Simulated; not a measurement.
# How long does CCSD(T) take for C2H6Co?

C2H6Co has 9 atoms, and is taken here with a charge of +1 and with spin multiplicity 5, which need not be its ground state. A run at the CCSD(T)/def2-TZVP level (143 basis functions) finished in 2.3 min, on 4 threads of an Arm Neoverse V2, building on an earlier run.

Neighbour distances: Co–C 1.98 Å, C–H 1.10 Å. Single points, run with an electronic-structure code. Settings: def2-TZVP (143 functions); unrestricted; no search from other starts; started from an earlier run. Each run used 4 threads of an Arm Neoverse V2.
- PBE-D4: 10 s; energy −1461.92203 hartree
- r²SCAN-D4: 26 s; energy −1462.21140 hartree
- PBE0-D4: 12 s; energy −1461.93660 hartree
- CCSD(T) (7 frozen orbitals): 2.3 min; energy −1461.18697 hartree, correlation energy −0.86015 hartree

No ratio to PBE-D4 is drawn for r²SCAN-D4, PBE0-D4 or CCSD(T), because of different settings or a start from an earlier run. The T1 diagnostic reaches 0.057, so coupled cluster is less dependable here than usual.

The CCSD(T) run was launched with `dft run in.yaml --threads 4 --pin off --events-out ev --progress --plain --max-ram 3916MiB`.

Times are wall-clock times, each measured once on a shared host, where other jobs can slow it. The times of the program are those of a development build of December 2026. Results belong to these settings; their convergence is not shown here.
